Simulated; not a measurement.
Timings for AlSnSiH6: PBE0, CCSD(T) and more

AlSnSiH6 has 9 atoms, and is taken here as neutral and with spin multiplicity 2. A run at the CCSD(T)/def2-SVP level (92 basis functions) took 14 s, on 2 threads of an Arm Neoverse V2. Every run below took under a minute.

Neighbour distances include: Al–Sn 2.87 Å, Al–Si 2.45 Å, Sn–H 1.96 Å, Si–H 1.50 Å. Single points, computed with an electronic-structure code. Settings: unrestricted; core potential. Each one ran with 2 threads of an Arm Neoverse V2.

Method   Basis                       Energy (hartree)  Correlation energy (hartree)  Dipole (D)  Wall time  Notes
PBE0     def2-TZVPD (196 functions)  −749.58371        –                             1.85        12 s       also forces
MP2      def2-TZVPP (218 functions)  −748.22234        −0.52608                      –           6.9 s      14 frozen orbitals
CCSD(T)  def2-SVP (92 functions)     −747.83742        −0.33700                      –           14 s       14 frozen orbitals

No ratio to PBE0/def2-TZVPD is drawn for MP2/def2-TZVPP or CCSD(T)/def2-SVP, since the runs differ in settings.

The CCSD(T)/def2-SVP run was launched with:
    dft run input.yaml --threads 2 --pin off --max-ram 4350MiB --events-out events.jsonl --progress --plain --runs-dir runs

Times are wall-clock times, each measured once on a host shared with other jobs, which makes it rough. The times of the program are those of a development build of December 2026. Unless noted, its times include a search for a lower state from other starts. Results belong to these settings; their convergence is not shown here.
